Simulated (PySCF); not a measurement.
# Ge2NH6Br at 4 levels of theory: results, times and hardware

Ge2NH6Br (SMILES [GeH3][NH][GeH2][Br]) has 10 atoms, and is taken here as neutral and with spin multiplicity 1. An NMR calculation at the B3LYP/pcSseg-1 level (170 basis functions) took 25 s in PySCF, on 1 thread of an Arm Neoverse V1. Every run below took under a minute.

Neighbour distances: Ge–Br 2.33 Å, Ge–N 1.81 to 1.85 Å, Ge–H 1.53 to 1.54 Å, N–H 1.02 Å. NMR calculations, run with PySCF 2.14.0 (with in-house routines). Settings: pcSseg-1 (170 functions); density fitting.

| Method | Mean H shielding (ppm) | HOMO–LUMO gap (eV) | Wall time | Hardware |
| --- | --- | --- | --- | --- |
| KT2 | 26.66 | 5.21 | 30 s | 1 thread, Arm Neoverse V1 |
| PBE | 26.65 | 5.24 | 30 s | 1 thread, Arm Neoverse V1 |
| B3LYP | 27.04 | 6.97 | 25 s | 1 thread, Arm Neoverse V1 |
| PBE0 | 26.92 | 7.51 | 15 s | 1 thread, Intel Xeon 6975P-C (Granite Rapids) |

With matching settings and hardware, B3LYP took about 0.82 times as long as PBE. A ratio under one can come from fewer iterations or a quieter host. No ratio to PBE is drawn for PBE0, since the runs differ in hardware.

Times are wall-clock times, each measured once on a shared host, where other jobs can slow it. Results belong to these settings; their convergence is not shown here.
